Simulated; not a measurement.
# OsIn2 at 2 levels of theory: results, times and hardware

The system is a crystal of composition OsIn2. A relaxation of cell and atoms at the r²SCAN level (6 atoms, 10×10×10 k mesh) needed 7.6 min, on 1 thread of a virtual AMD Turin (Zen 5). Every run below took under ten minutes.

Starting cell: 6 atoms, space group Fddd, edges of 6.522, 5.426 and 5.149 Å, angles of 76.1°, 53.9° and 50°, 18.32 Å³ per atom. Relaxation of cell and atoms, computed with an electronic-structure code. Settings: plane waves to 500 eV with PAW; a 10×10×10 k mesh; no spin polarisation. r²SCAN took 7.6 min on 1 thread of a virtual AMD Turin (Zen 5). Result: relaxed volume 18.33 Å³/atom, gap 0.20 eV.

Starting cell: 6 atoms, space group Fddd, edges of 6.387, 5.356 and 4.992 Å, angles of 76.1°, 54.5° and 49.4°, 17.14 Å³ per atom. Relaxation of cell and atoms, run with an electronic-structure code. Settings: plane waves to 420 eV with PAW; a 6×6×6 k mesh; no spin polarisation. PBE took 2.6 min on 1 thread of an Intel Xeon Platinum 8175M (Skylake). Result: relaxed volume 18.86 Å³/atom, no gap.

The r²SCAN run was launched with `dft run input.yaml --threads 1 --pin off --max-ram 2560MiB --backend cpu --events-out ev --progress --plain --runs-dir out`.

Times are wall-clock times, each measured once on a shared host, where other jobs can slow it. The times of the program are those of a development build of December 2026. Gaps are read on the k mesh, which can miss the band edges. Results belong to these settings; their convergence is not shown here.
